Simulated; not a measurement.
# InAl31O48 at 3 levels of theory: results, times and hardware

The system is a supercell of composition InAl31O48. A run at the HSE06 level (80 atoms, 1×1×1 k mesh) took 8.6 s, on one NVIDIA H100 GPU and 4 threads of an AMD EPYC 7R13 (Zen 3), building on an earlier run. Every run below took under ten seconds.

Cell: 80 atoms, edges of 10.361 Å, angles of 55.3°, 8.76 Å³ per atom. Single points with forces, computed with an electronic-structure code. Settings: a 1×1×1 k mesh; no spin polarisation. Each run used one NVIDIA H100 GPU and 4 threads of an AMD EPYC 7R13 (Zen 3).
- PBE (plane waves to 420 eV with PAW (an earlier set); started from an earlier run): 1.9 s; gap 5.48 eV, largest force 0.003 eV/Å
- r²SCAN (plane waves to 500 eV with PAW (an earlier set)): 2.9 s; gap 6.30 eV, largest force 0.101 eV/Å
- HSE06 (plane waves to 420 eV with PAW (an earlier set); started from an earlier run; also populations and analysis of states): 8.6 s; gap 7.35 eV, largest force 0.170 eV/Å

No ratio to PBE is drawn for r²SCAN or HSE06, since the runs differ in settings. The gap is 1.87 eV wider with HSE06 than with PBE.

Times are wall-clock times, each measured once on a shared host, where other jobs can slow it. Other jobs may have used the GPU too. The times of the program are those of a development build of December 2026. Gaps lie between the cell's highest filled and lowest empty level on the k mesh. The 1×1×1 mesh is coarse, and a denser one would cost more. Results belong to these settings; their convergence is not shown here.
